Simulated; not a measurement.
# What HF and r²SCAN cost for NHSO2

NHSO2 (SMILES OS1=NO1) has 5 atoms, and is taken here as neutral and with spin multiplicity 1. A run at the r²SCAN-D4/def2-SVP level (65 basis functions) took 2.2 s, on 1 thread of an Intel Xeon at 2.5 GHz (Skylake/Cascade Lake).

Neighbour distances: S–O 1.58 to 1.65 Å, N–S 1.54 Å, N–O 1.52 Å, O–H 0.96 Å. Single points, run with an electronic-structure code. Hardware for each run: 1 thread of an Intel Xeon at 2.5 GHz (Skylake/Cascade Lake).

| Method | Basis | Energy (hartree) | Wall time | Notes |
| --- | --- | --- | --- | --- |
| r²SCAN-D4 | def2-SVP (65 functions) | −603.38022 | 2.2 s | no search from other starts |
| HF | STO-3G (25 functions) | −594.90725 | 0.35 s |  |

No cost ratio is given, since the runs differ in settings.

The r²SCAN-D4/def2-SVP run was launched with `dft run input.yaml --threads 1 --pin off --max-ram 2610MiB --events-out events.jsonl --progress --plain --runs-dir runs`.

Times are wall-clock times, each measured once on a shared host, where other jobs can slow it. The program was a development build of December 2026, and later builds may differ in speed. Unless noted, its times include a search for a lower state from other starts. Results belong to these settings; their convergence is not shown here.
